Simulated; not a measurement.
# The cost of calculations on VOs2Si

The system is a crystal of composition VOs2Si. A relaxation of cell and atoms at the r²SCAN level (4 atoms, 14×14×14 k mesh) took 8.5 min, on 1 thread of an Arm Neoverse N1.

Starting cell: 4 atoms, space group Fm-3m, edges of 4.227 Å, angles of 60°, 13.35 Å³ per atom. Relaxations of cell and atoms, run with an electronic-structure code. Further output: populations. Settings: a 14×14×14 k mesh; spin-polarised.
- PBE (plane waves to 420 eV with PAW): 2.5 min on 1 thread of an AMD EPYC 7571; relaxed volume 13.33 Å³/atom, no gap, net moment 0.91 μB
- r²SCAN (plane waves to 500 eV with PAW): 8.5 min on 1 thread of an Arm Neoverse N1; relaxed volume 13.10 Å³/atom, no gap, net moment 1.00 μB

No cost ratio is given, since the runs differ in hardware and settings.

The r²SCAN run was launched with `dft run input.yaml --threads 1 --pin off --max-ram 2560MiB --backend cpu --events-out ev --progress --plain --runs-dir out`.

Each time is the wall time of a single run on a shared host, where other jobs can slow it. The times of the program are those of a development build of December 2026. With spin, its times can include a search for a lower state. Some runs may not have reached the lowest state. Results belong to these settings; their convergence is not shown here.
